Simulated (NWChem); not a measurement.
C4HN at 2 levels of theory: results, times and hardware

C4HN (SMILES C#C[C]C#N) has 6 atoms, and is taken here as neutral and with spin multiplicity 3, which need not be its ground state. A run at the B3LYP/6-31G* level (77 basis functions) needed 35 s in NWChem, on 1 thread of an Intel Xeon 6975P-C (Granite Rapids).

Neighbour distances: C–N 1.17 Å, C–C 1.24 to 1.31 Å, C–H 1.05 Å. Single points with forces, run with NWChem 7.3.0. Settings: unrestricted. Hardware for each run: 1 thread of an Intel Xeon 6975P-C (Granite Rapids).

Method  Basis                  Energy (hartree)  Dipole (D)  Wall time  Notes
HF      3-21G (47 functions)   −205.24068        3.78        2.1 s
B3LYP   6-31G* (77 functions)  −207.59745        4.27        35 s       Cartesian functions

No cost ratio is given, since the runs differ in settings. ⟨S²⟩ of the unrestricted determinant reaches 2.72, against 2.00 for a pure spin state.

The B3LYP/6-31G* run was launched with:
    nwchem mymol.nw > mymol.out

Each time is the wall time of a single run on a shared host, where other jobs can slow it. Results belong to these settings; their convergence is not shown here.
